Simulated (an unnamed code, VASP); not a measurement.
# Timings for BeTl2F4: PBE and r²SCAN

The system is a periodic cell of composition BeTl2F4. A run at the r²SCAN level (28 atoms, 3×4×3 k mesh) finished in 5.8 min in VASP, on one NVIDIA H100 GPU and 4 MPI ranks on an AMD EPYC 7R13 (Zen 3).

Cell: 28 atoms, space group Pnma, edges of 7.724, 5.902 and 10.450 Å, angles of 90°, 17.01 Å³ per atom. Single point with forces, stress and field gradients, computed with VASP 6.6.1. Settings: plane waves to 580 eV with PAW (Be, F, Tl_d); a 3×4×3 k mesh; no spin polarisation. r²SCAN took 5.8 min on one NVIDIA H100 GPU and 4 MPI ranks on an AMD EPYC 7R13 (Zen 3). Result: gap 4.95 eV, pressure −1.7 GPa, largest force 0.125 eV/Å.

The time of r²SCAN includes a first step with PBE, which took 2.6 min. A busy host probably lengthened the run of r²SCAN.

Starting cell: 28 atoms, space group Pnma, edges of 7.724, 5.902 and 10.450 Å, angles of 90°, 17.01 Å³ per atom. Relaxation of the atoms, run with the unnamed code. Further output: populations and field gradients. Settings: plane waves to 420 eV with PAW; a 3×4×3 k mesh; no spin polarisation. PBE result: gap 4.56 eV.

Each step of the r²SCAN run was launched with `mpirun -np 4 vasp_std > vasp.out`.

Times are wall-clock times, each measured once on a host shared with other jobs, which makes it rough. Other jobs may have used the GPU too. The unnamed code was a development build of December 2026. Gaps are read on the k mesh, which can miss the band edges. Results belong to these settings; their convergence is not shown here.
